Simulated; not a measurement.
# C4H10GeO: results and run times by method

C4H10GeO (SMILES CC=C(C)[O][GeH3]) has 16 atoms, and is taken here as neutral and with spin multiplicity 1. A run at the CCSD(T)/def2-SVP level (152 basis functions) needed 20 s, on 4 threads of an Intel Xeon Platinum 8375C (Ice Lake). Every run below took under a minute.

Neighbour distances include: Ge–O 1.82 Å, C–O 1.38 Å, C–C 1.36 to 1.50 Å, Ge–H 1.54 to 1.55 Å. Single points, run with an electronic-structure code. Each one ran with 4 threads of an Intel Xeon Platinum 8375C (Ice Lake).

| Method | Basis | Energy (hartree) | Correlation energy (hartree) | Wall time | Notes |
| --- | --- | --- | --- | --- | --- |
| MP2 | def2-TZVPP (343 functions) | −2308.77769 | −1.17593 | 6.9 s | 14 frozen orbitals |
| CCSD(T) | def2-SVP (152 functions) | −2308.14238 | −1.06806 | 20 s | 14 frozen orbitals |

No ratio is drawn from the two times, since the runs differ in settings.

Another geometry was used too. Neighbour distances include: Ge–O 1.74 Å, C–O 1.37 Å, C–C 1.33 to 1.50 Å, Ge–H 1.49 to 1.50 Å. Single point, run with an electronic-structure code. Settings: def2-SVP (152 functions); no search from other starts. r²SCAN-D4 took 1.2 s on 4 threads of an Intel Xeon Platinum 8375C (Ice Lake). Result: energy −2310.07739 hartree.

The CCSD(T)/def2-SVP run was launched with `dft run input.yaml --threads 4 --pin off --max-ram 7830MiB --events-out events.jsonl --progress --plain --runs-dir runs`.

Each time is the wall time of a single run on a host shared with other jobs, which makes it rough. The program was a development build of December 2026, and later builds may differ in speed. Unless noted, its times include a search for a lower state from other starts. Results belong to these settings; their convergence is not shown here.
